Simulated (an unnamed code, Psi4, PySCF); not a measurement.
What PBE cost for GaH3

GaH3 has 4 atoms, and is taken here with a charge of +1 and with spin multiplicity 2.

Neighbour distances: Ga–H 1.57 Å. Single points, computed with the unnamed code. Settings: STO-3G (21 functions); unrestricted. Each run used 1 thread of an Arm Neoverse V1.

Method    Energy (hartree)  Correlation energy (hartree)  Wall time  Notes
PBE       −1903.35851       –                             18 s
revPBE    −1903.56481       –                             17 s
r²SCAN    −1903.78573       –                             77 s
HF        −1902.46071       –                             0.58 s
B3LYP     −1903.72096       –                             27 s
HSE06     −1903.50630       –                             28 s
PBE0      −1903.51176       –                             26 s
B2PLYP    −1903.40522       –                             27 s       9 frozen orbitals
MP2       −1902.49536       −0.03465                      1.3 s      9 frozen orbitals
RPA@PBE   −1902.56997       −0.19231                      23 s       9 frozen orbitals
CCSD(T)   −1902.51378       −0.05306                      1.7 s      9 frozen orbitals
CCSDT     −1902.51409       −0.05338                      3.3 s      9 frozen orbitals
CCSDT(Q)  −1902.51411       −0.05340                      3.6 s      9 frozen orbitals
CCSDTQ    −1902.51412       −0.05341                      1.7 min    9 frozen orbitals
full CI   −1902.51407       –                             8.4 s      9 frozen orbitals

No ratio to PBE is drawn for the higher levels, because of different settings or searches for a lower state. CCSDTQ lies 0.34 millihartree below CCSD(T).

Neighbour distances: Ga–H 1.57 Å. Single points, computed with PySCF 2.14.0.

Method   Basis                   Energy (hartree)  Correlation energy (hartree)  Hardware                   Notes
PBE      STO-6G (21 functions)   −1915.19139       –                             1 thread, Arm Neoverse V1  unrestricted
r²SCAN   STO-6G (21 functions)   −1915.62281       –                             1 thread, Arm Neoverse V1  unrestricted
PBE0     STO-6G (21 functions)   −1915.32888       –                             1 thread, Arm Neoverse V1  unrestricted
B2PLYP   STO-6G (21 functions)   −1915.21297       –                             1 thread, Arm Neoverse V1  9 frozen orbitals; unrestricted
MP2      cc-pVDZ (42 functions)  −1924.61311       −0.07508                      1 thread, Arm Neoverse V2  9 frozen orbitals; unrestricted
CISD     STO-6G (21 functions)   −1914.23934       −0.25843                      1 thread, Arm Neoverse V1  9 frozen orbitals; unrestricted
CCSD(T)  STO-6G (21 functions)   −1914.28816       −0.05365                      1 thread, Arm Neoverse V1  9 frozen orbitals; restricted open-shell

Neighbour distances: Ga–H 1.57 Å. Single points, computed with Psi4 1.11. Settings: def2-TZVPP (90 functions); unrestricted. Each one ran with 1 thread of an Intel Xeon 6975P-C (Granite Rapids).

Method  Energy (hartree)  Correlation energy (hartree)  Notes
r²SCAN  −1926.19844       –
HF      −1924.57310       –                             also forces
PBE0    −1925.95157       –
MP2     −1924.78934       −0.21623                      9 frozen orbitals
CCSD    −1924.80166       −0.22855                      9 frozen orbitals

MP2 gives 95 % of the correlation energy of CCSD.

The CCSD/def2-TZVPP run was launched with:
    python run.py

Times are wall-clock times, each measured once on a host shared with other jobs, which makes it rough. The unnamed code was a development build of December 2026, and later builds may differ in speed. Unless noted, its times include a search for a lower state from other starts. The results hold for the settings shown, and need not be converged.
